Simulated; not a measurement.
# Timings for C7H21N4Nb: PBE, PBE0 and more

C7H21N4Nb has 33 atoms, and is taken here with a charge of −1 and with spin multiplicity 2. A run at the PBE0-D4/def2-TZVP level (507 basis functions) took 10 s, on one NVIDIA H100 GPU and 2 threads of an AMD EPYC 7R13 (Zen 3).

Neighbour distances: Nb–N 1.77 to 2.02 Å, C–N 1.42 to 1.45 Å, C–H 1.11 to 1.12 Å. Single points, computed with an electronic-structure code. Settings: def2-TZVP (507 functions); unrestricted; no search from other starts; density fitting; core potential. Each run used one NVIDIA H100 GPU and 2 threads of an AMD EPYC 7R13 (Zen 3).
- PBE-D4 (started from an earlier run): 6.0 s; energy −555.02302 hartree
- PBE0-D4: 10 s; energy −555.01527 hartree
- r²SCAN0-D4 (started from an earlier run): 17 s; energy −555.23554 hartree

No ratio to PBE-D4 is drawn for PBE0-D4 or r²SCAN0-D4, because of different settings or a start from an earlier run. The highest filled level lies above zero in at least one run, where the extra charge is then held only by the finite basis.

The PBE0-D4 run was launched with `dft run in.yaml --threads 2 --pin off --events-out ev --progress --plain --max-ram 22528MiB --backend cuda --devices 0, --max-vram 18GiB`.

Times are wall-clock times, each measured once on a shared host, where other jobs can slow it. Other jobs may have used the GPU too. The program was a development build of December 2026, and later builds may differ in speed. Results belong to these settings; their convergence is not shown here.
